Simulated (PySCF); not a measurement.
The cost of calculations on C8H4Cl2S2

C8H4Cl2S2 (SMILES Clc1csc(-c2sccc2Cl)c1) has 16 atoms, and is taken here as neutral and with spin multiplicity 1. An NMR calculation at the PBE0/pcSseg-1 level (252 basis functions) took 63 s in PySCF, on 1 thread of an Arm Neoverse V2.

Neighbour distances: C–Cl 1.72 Å, C–S 1.71 to 1.74 Å, C–C 1.36 to 1.43 Å, C–H 1.07 Å. NMR calculations, computed with PySCF 2.14.0 (with in-house routines). Settings: density fitting. Hardware for each run: 1 thread of an Arm Neoverse V2.

Method  Basis                     Mean C shielding (ppm)  Mean H shielding (ppm)  HOMO–LUMO gap (eV)  Wall time  Notes
OPBE    6-31G* (192 functions)    78.9                    25.75                   2.95                56 s
PBE0    pcSseg-1 (252 functions)  52.8                    24.63                   4.51                63 s       also field gradients and fields on a grid

No ratio is drawn from the two times, since the runs differ in settings.

Each time is the wall time of a single run on a host shared with other jobs, which makes it rough. The results hold for the settings shown, and need not be converged.
